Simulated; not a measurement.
C2H2FK at 2 levels of theory: results, times and hardware

C2H2FK has 6 atoms, and is taken here as neutral and with spin multiplicity 1. A run at the r²SCAN-D4/def2-SVP level (76 basis functions) finished in 5.1 s, on 1 thread of an AMD EPYC (Zen 3). Every run below took under ten seconds.

Neighbour distances: K–F 2.01 Å, K–C 3.10 Å, C–C 1.20 Å, C–H 1.05 to 1.06 Å. Single points, run with an electronic-structure code. Each run used 1 thread of an AMD EPYC (Zen 3).

Method     Basis                    Energy (hartree)  Wall time  Notes
r²SCAN-D4  def2-SVP (76 functions)  −776.78931        5.1 s      no search from other starts
HF         STO-3G (30 functions)    −766.87477        1.1 s

No ratio is drawn from the two times, since the runs differ in settings.

The r²SCAN-D4/def2-SVP run was launched with:
    dft run input.yaml --threads 1 --pin off --max-ram 2610MiB --events-out events.jsonl --progress --plain --runs-dir runs

Each time is the wall time of a single run on a shared host, where other jobs can slow it. The times of the program are those of a development build of December 2026. Unless noted, its times include a search for a lower state from other starts. Results belong to these settings; their convergence is not shown here.
